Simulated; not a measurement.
Timings for C3H8OSSi: r²SCAN, CCSD(T) and more

C3H8OSSi (SMILES C[SiH2]C(S)C=O) has 14 atoms, and is taken here as neutral and with spin multiplicity 1. A run at the CCSD(T)/def2-SVP level (132 basis functions) finished in 8.7 s, on 2 threads of an Intel Xeon 6975P-C (Granite Rapids).

Neighbour distances include: C–S 1.83 Å, Si–C 1.87 to 1.93 Å, C–O 1.21 Å, C–C 1.49 Å. Single points, computed with an electronic-structure code. Hardware for each run: 2 threads of an Intel Xeon 6975P-C (Granite Rapids).

Method   Basis                       Energy (hartree)  Correlation energy (hartree)  Wall time  Notes
MP2      def2-TZVPP (320 functions)  −880.72637        −1.04378                      9.3 s      14 frozen orbitals
CCSD(T)  def2-SVP (132 functions)    −880.14640        −0.92757                      8.7 s      14 frozen orbitals

No cost ratio is given, since the runs differ in settings.

Another geometry was used too. Neighbour distances include: C–S 1.82 Å, Si–C 1.89 to 1.95 Å, C–O 1.21 Å, C–C 1.46 Å. Single point, computed with an electronic-structure code. Settings: def2-SVP (132 functions); no search from other starts. r²SCAN-D4 took 1.4 s on 2 threads of an Intel Xeon 6975P-C (Granite Rapids). Result: energy −881.51554 hartree, HOMO–LUMO gap 3.87 eV.

The CCSD(T)/def2-SVP run was launched with:
    dft run input.yaml --threads 2 --pin off --max-ram 5220MiB --events-out events.jsonl --progress --plain --runs-dir runs

Each time is the wall time of a single run on a shared host, where other jobs can slow it. The program was a development build of December 2026, and later builds may differ in speed. Unless noted, its times include a search for a lower state from other starts. Results belong to these settings; their convergence is not shown here.
